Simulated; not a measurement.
# Mo4Si: results and run times by method

Mo4Si has 5 atoms, and is taken here as neutral and with spin multiplicity 3, which need not be its ground state. A run at the MP2/def2-TZVP level (197 basis functions) finished in 8.5 s, on 4 threads of an Arm Neoverse V2, building on an earlier run. Every run below took under a minute.

Neighbour distances: Mo–Mo 2.28 to 3.02 Å, Mo–Si 2.46 to 2.52 Å. Single points, run with an electronic-structure code. Settings: unrestricted; no search from other starts. Each one ran with 4 threads of an Arm Neoverse V2.

| Method | Basis | Energy (hartree) | Correlation energy (hartree) | Wall time | Notes |
| --- | --- | --- | --- | --- | --- |
| PBE-D4 | def2-TZVP (197 functions) | −562.31117 | – | 7.5 s | core potential; started from an earlier run |
| B97M-V | def2-TZVP (197 functions) | −562.18212 | – | 27 s | core potential; started from an earlier run |
| r²SCAN-D4 | def2-TZVP (197 functions) | −562.39739 | – | 20 s | core potential; started from an earlier run |
| HF | STO-3G (117 functions) | −16029.40588 | – | 14 s |  |
| HSE06-D4 | def2-TZVP (197 functions) | −562.08169 | – | 12 s | core potential; started from an earlier run |
| PBE0-D4 | def2-TZVP (197 functions) | −562.08543 | – | 13 s | core potential; started from an earlier run |
| MP2 | def2-TZVP (197 functions) | −560.58849 | −1.66494 | 8.5 s | 5 frozen orbitals; core potential; started from an earlier run |

No ratio to PBE-D4/def2-TZVP is drawn for the higher levels, because of a start from an earlier run. ⟨S²⟩ of the unrestricted determinant reaches 9.97, against 2.00 for a pure spin state.

The MP2/def2-TZVP run was launched with `dft run in.yaml --threads 4 --pin off --events-out ev --progress --plain --max-ram 4787MiB`.

Each time is the wall time of a single run on a host shared with other jobs, which makes it rough. The program was a development build of December 2026, and later builds may differ in speed. The results hold for the settings shown, and need not be converged.
